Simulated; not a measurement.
# The cost of calculations on SiAs

SiAs has 2 atoms, and is taken here with a charge of −1 and with spin multiplicity 3, which need not be its ground state. A run at the CCSDT(Q)/aug-cc-pVTZ level (109 basis functions) needed 33 s, on one NVIDIA H100 GPU and 2 threads of an AMD EPYC 7R13 (Zen 3). Every run below took under a minute.

Neighbour distances: Si–As 2.10 Å. Single points, computed with an electronic-structure code. Settings: aug-cc-pVTZ (109 functions); unrestricted.

| Method | Energy (hartree) | Correlation energy (hartree) | Wall time | Hardware | Notes |
| --- | --- | --- | --- | --- | --- |
| PBE | −2524.89215 | – | 4.5 s | 1 × NVIDIA H100 + 2 threads, AMD EPYC 7R13 (Zen 3) |  |
| r²SCAN | −2525.33888 | – | 13 s | 1 × NVIDIA H100 + 2 threads, AMD EPYC 7R13 (Zen 3) |  |
| HF | −2523.14703 | – | 27 s | 1 thread, AMD EPYC 7R13 (Zen 3) |  |
| B3LYP | −2525.43402 | – | 6.5 s | 1 × NVIDIA H100 + 2 threads, AMD EPYC 7R13 (Zen 3) |  |
| PBE0 | −2524.98159 | – | 2.8 s | 1 × NVIDIA H100 + 2 threads, AMD EPYC 7R13 (Zen 3) |  |
| ωB97M-V | −2525.22907 | – | 14 s | 1 × NVIDIA H100 + 2 threads, AMD EPYC 7R13 (Zen 3) |  |
| B2PLYP | −2524.84030 | – | 3.9 s | 1 × NVIDIA H100 + 2 threads, AMD EPYC 7R13 (Zen 3) | 19 frozen orbitals |
| RPA@PBE | −2523.50590 | −0.38723 | 6.0 s | 1 × NVIDIA H100 + 2 threads, AMD EPYC 7R13 (Zen 3) | 19 frozen orbitals |
| CCSD(T) | −2523.39061 | −0.24354 | 44 s | 1 × NVIDIA H100 + 2 threads, AMD EPYC 7R13 (Zen 3) | 19 frozen orbitals |
| CCSDT(Q) | −2523.39842 | −0.25135 | 33 s | 1 × NVIDIA H100 + 2 threads, AMD EPYC 7R13 (Zen 3) | 19 frozen orbitals |

No ratio to PBE is drawn for the higher levels, because of searches for a lower state. The highest filled level lies above zero in at least one run, where the extra charge is then held only by the finite basis. CCSDT(Q) lies 7.81 millihartree below CCSD(T). A busy host probably lengthened the run of B3LYP.

The CCSDT(Q) run was launched with `dft run in.yaml --threads 2 --pin off --events-out ev --progress --plain --max-ram 15360MiB --backend cuda --devices 0, --max-vram 18GiB`.

Times are wall-clock times, each measured once on a host shared with other jobs, which makes it rough. Other jobs may have used the GPU too. The times of the program are those of a development build of December 2026. Unless noted, its times include a search for a lower state from other starts. Results belong to these settings; their convergence is not shown here.
